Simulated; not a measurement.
# Timings for AgGaS2: PBE, HSE06 and more

The system is a crystal of composition AgGaS2. A run at the HSE06 level (4 atoms, 6×6×4 k mesh) took 1.9 min, on 2 threads of an Arm Neoverse N1. Every run below took under five minutes.

Cell: 4 atoms, space group P4/mmm, edges of 3.688, 3.688 and 5.209 Å, angles of 90°, 17.71 Å³ per atom. Single points with forces and stress, run with an electronic-structure code. Settings: no spin polarisation. Hardware for each run: 2 threads of an Arm Neoverse N1.

| Method | Basis | k mesh | Gap (eV) | Pressure (GPa) | Wall time | Notes |
| --- | --- | --- | --- | --- | --- | --- |
| PBE | PAW, 420 eV | 8×8×6 | none | 2.2 | 10 s | also bands on a path |
| r²SCAN | PAW, 500 eV | 8×8×6 | none | 0.2 | 19 s | also bands on a path |
| HSE06 | PAW, 420 eV | 6×6×4 | none | −0.4 | 1.9 min |  |

No ratio to PBE is drawn for r²SCAN or HSE06, since the runs differ in settings.

Starting cell: 4 atoms, space group P4/mmm, edges of 3.699, 3.699 and 5.307 Å, angles of 90°, 18.16 Å³ per atom. Relaxation of cell and atoms, run with an electronic-structure code. Settings: plane waves to 500 eV with PAW; a 6×6×4 k mesh; no spin polarisation. r²SCAN took 37 s on 2 threads of an Arm Neoverse N1. Result: relaxed volume 17.71 Å³/atom, no gap.

The HSE06 run was launched with `dft run input.yaml --threads 2 --pin off --max-ram 2211MiB --backend cpu --events-out ev --progress --plain --runs-dir out`.

Each time is the wall time of a single run on a shared host, where other jobs can slow it. The program was a development build of December 2026, and later builds may differ in speed. The results hold for the settings shown, and need not be converged.
